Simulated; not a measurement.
The cost of calculations on C3H9NOSi

C3H9NOSi (SMILES CC(=N)CO[SiH3]) has 15 atoms, and is taken here as neutral and with spin multiplicity 1. A run at the r²SCAN-D4/def2-SVP level (133 basis functions) needed 1.4 s, on 4 threads of an Arm Neoverse V2. Every run below took under ten seconds.

Neighbour distances include: Si–O 1.62 Å, C–O 1.39 Å, C–N 1.26 Å, C–C 1.50 to 1.51 Å. Single points, run with an electronic-structure code. Each one ran with 4 threads of an Arm Neoverse V2.

Method     Basis                     Energy (hartree)  Wall time  Notes
r²SCAN-D4  def2-SVP (133 functions)  −538.75256        1.4 s      no search from other starts
HF         STO-3G (43 functions)     −530.61474        0.14 s

No ratio is drawn from the two times, since the runs differ in settings.

The r²SCAN-D4/def2-SVP run was launched with:
    dft run input.yaml --threads 4 --pin off --max-ram 7830MiB --events-out events.jsonl --progress --plain --runs-dir runs

Each time is the wall time of a single run on a host shared with other jobs, which makes it rough. The program was a development build of December 2026, and later builds may differ in speed. Unless noted, its times include a search for a lower state from other starts. Results belong to these settings; their convergence is not shown here.
